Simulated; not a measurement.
# The cost of calculations on C2H3FSi

C2H3FSi has 7 atoms, and is taken here as neutral and with spin multiplicity 1. A run at the CCSD(T)/def2-TZVPP level (177 basis functions) finished in 45 s, on 2 threads of an Arm Neoverse V1. Every run below took under a minute.

Neighbour distances include: Si–C 1.82 to 1.97 Å, C–C 1.34 Å, Si–H 1.74 Å, F–H 0.97 Å. No bond of normal length joins C2H2Si and HF, which come within 1.71 Å. Single points, computed with an electronic-structure code. Settings: def2-TZVPP (177 functions). Each one ran with 2 threads of an Arm Neoverse V1.
- PBE-D4: 1.7 s; energy −466.94768 hartree
- r²SCAN-D4: 4.0 s; energy −467.16563 hartree
- B3LYP-D4: 2.6 s; energy −467.31531 hartree
- PBE0-D4: 2.6 s; energy −466.97324 hartree, HOMO–LUMO gap 4.37 eV
- ωB97M-V: 8.0 s; energy −467.20900 hartree
- CCSD(T) (8 frozen orbitals): 45 s; energy −466.51478 hartree, correlation energy −0.74238 hartree

On like hardware and at like settings, r²SCAN-D4 took about 2.4 times as long as PBE-D4, ωB97M-V about 4.7 times and CCSD(T) about 26 times.

The CCSD(T) run was launched with `dft run in.yaml --threads 2 --pin off --events-out ev --progress --plain --max-ram 4352MiB`.

Times are wall-clock times, each measured once on a host shared with other jobs, which makes it rough. The program was a development build of December 2026, and later builds may differ in speed. Unless noted, its times include a search for a lower state from other starts. The results hold for the settings shown, and need not be converged.
